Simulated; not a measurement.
# What PBE and CCSD(T) cost for C2H6N2O

C2H6N2O (SMILES CNC(N)=O) has 11 atoms, and is taken here as neutral and with spin multiplicity 1. A run at the CCSD(T)/def2-TZVPP level (239 basis functions) needed 2.5 min, on 4 threads of an Arm Neoverse V1. Every run below took under five minutes.

Neighbour distances: C–O 1.21 Å, C–N 1.37 to 1.44 Å, N–H 1.01 Å, C–H 1.09 to 1.10 Å. Single points, run with an electronic-structure code. Hardware for each run: 4 threads of an Arm Neoverse V1.

| Method | Basis | Energy (hartree) | Correlation energy (hartree) | HOMO–LUMO gap (eV) | Dipole (D) | Wall time | Notes |
| --- | --- | --- | --- | --- | --- | --- | --- |
| PBE-D4 | def2-TZVPP (239 functions) | −264.38599 | – | 5.63 | 3.69 | 2.2 s | also forces |
| r²SCAN-D4 | def2-TZVPP (239 functions) | −264.54812 | – | 6.70 | 3.78 | 4.3 s | also forces |
| PBE0-D4 | def2-TZVPP (239 functions) | −264.39628 | – | 7.99 | – | 2.3 s |  |
| ωB97M-V | def2-TZVPP (239 functions) | −264.58997 | – | 11.72 | 3.81 | 9.5 s | also forces |
| ωB97X-V | def2-TZVPP (239 functions) | −264.60651 | – | 12.30 | – | 6.5 s |  |
| B2PLYP | def2-TZVPP (239 functions) | −264.48446 | – | – | – | 4.6 s | 5 frozen orbitals |
| MP2 | def2-QZVPP (465 functions) | −264.19224 | −1.04932 | – | – | 23 s | 5 frozen orbitals |
| CCSD(T) | def2-TZVPP (239 functions) | −264.17555 | −1.04494 | – | – | 2.5 min | 5 frozen orbitals |

At the same numerical settings on the same kind of machine, r²SCAN-D4/def2-TZVPP took about 2.0 times as long as PBE-D4/def2-TZVPP, and ωB97M-V/def2-TZVPP about 4.4 times. No ratio to PBE-D4/def2-TZVPP is drawn for the other higher levels, since the runs differ in settings.

The CCSD(T)/def2-TZVPP run was launched with `dft run in.yaml --threads 4 --pin off --events-out ev --progress --plain --max-ram 10444MiB`.

Each time is the wall time of a single run on a shared host, where other jobs can slow it. The times of the program are those of a development build of December 2026. Unless noted, its times include a search for a lower state from other starts. The results hold for the settings shown, and need not be converged.
